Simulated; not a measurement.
What PBE and CCSDT(Q) cost for AlNH4

AlNH4 has 6 atoms, and is taken here as neutral and with spin multiplicity 3, which need not be its ground state. A run at the CCSDT(Q)/cc-pVDZ level (52 basis functions) finished in 56 s, on 1 thread of an Arm Neoverse V1. Every run below took under a minute.

Neighbour distances: Al–H 1.59 Å, N–H 1.04 to 1.26 Å. No bond of normal length joins AlH2 and NH2, which come within 2.15 Å. The geometry need not be a minimum. Single points, computed with an electronic-structure code. Settings: cc-pVDZ (52 functions). Each one ran with 1 thread of an Arm Neoverse V1.

Method          Energy (hartree)  Correlation energy (hartree)  Wall time  Notes
LDA             −297.84473        –                             1.4 s      unrestricted
PBE             −299.20040        –                             2.9 s      unrestricted
r²SCAN          −299.35588        –                             3.7 s      unrestricted
HF              −298.55875        –                             0.81 s     unrestricted
B3LYP           −299.44140        –                             1.8 s      unrestricted
PBE0            −299.23084        –                             1.8 s      unrestricted
ωB97M-V         −299.35170        –                             8.5 s      unrestricted
B2PLYP          −299.22875        –                             2.0 s      6 frozen orbitals; unrestricted
MP2             −298.76403        −0.20527                      0.42 s     6 frozen orbitals; unrestricted
RPA@PBE         −298.95407        −0.41887                      4.1 s      6 frozen orbitals; unrestricted
SC-NEVPT2(4,4)  −298.76875        –                             2.7 s      frozen core; restricted open-shell
CCSD(T)         −298.81126        −0.25250                      3.2 s      6 frozen orbitals; unrestricted
CCSDT(Q)        −298.81268        −0.25393                      56 s       6 frozen orbitals; unrestricted

No ratio to PBE is drawn for the higher levels, because of different settings or searches for a lower state. CCSDT(Q) lies 1.42 millihartree below CCSD(T).

The CCSDT(Q) run was launched with:
    dft run in.yaml --threads 1 --pin off --events-out ev --progress --plain --max-ram 2393MiB

Times are wall-clock times, each measured once on a host shared with other jobs, which makes it rough. The program was a development build of December 2026, and later builds may differ in speed. Unless noted, its times include a search for a lower state from other starts. Results belong to these settings; their convergence is not shown here.
